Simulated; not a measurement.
# How long does CCSD(T) take for C6H4ClF?

C6H4ClF (SMILES C=C1C=C(Cl)C=C1F) has 12 atoms, and is taken here as neutral and with spin multiplicity 1. A run at the CCSD(T)/def2-SVP level (136 basis functions) finished in 41 s, on 4 threads of an Arm Neoverse N1. Every run below took under a minute.

Neighbour distances: C–Cl 1.73 Å, C–F 1.33 Å, C–C 1.35 to 1.48 Å, C–H 1.09 Å. Single points, run with an electronic-structure code. Hardware for each run: 4 threads of an Arm Neoverse N1.

| Method | Basis | Energy (hartree) | Correlation energy (hartree) | HOMO–LUMO gap (eV) | Dipole (D) | Wall time | Notes |
| --- | --- | --- | --- | --- | --- | --- | --- |
| PBE0 | def2-SVPD (202 functions) | −790.14376 | – | 4.17 | 1.70 | 9.0 s | also forces |
| MP2 | def2-TZVPP (315 functions) | −789.91544 | −1.36820 | – | – | 16 s | 12 frozen orbitals |
| CCSD(T) | def2-SVP (136 functions) | −789.18979 | −1.17989 | – | – | 41 s | 12 frozen orbitals |

No ratio to PBE0/def2-SVPD is drawn for MP2/def2-TZVPP or CCSD(T)/def2-SVP, since the runs differ in settings.

Another geometry was used too. Neighbour distances: C–Cl 1.70 Å, C–F 1.34 Å, C–C 1.34 to 1.47 Å, C–H 1.07 to 1.08 Å. Single point, computed with an electronic-structure code. Settings: def2-SVP (136 functions); no search from other starts. r²SCAN-D4 took 3.3 s on 4 threads of an Arm Neoverse N1. Result: energy −790.43065 hartree.

The CCSD(T)/def2-SVP run was launched with `dft run input.yaml --threads 4 --pin off --max-ram 7830MiB --events-out events.jsonl --progress --plain --runs-dir runs`.

Times are wall-clock times, each measured once on a host shared with other jobs, which makes it rough. The times of the program are those of a development build of December 2026. Unless noted, its times include a search for a lower state from other starts. The results hold for the settings shown, and need not be converged.
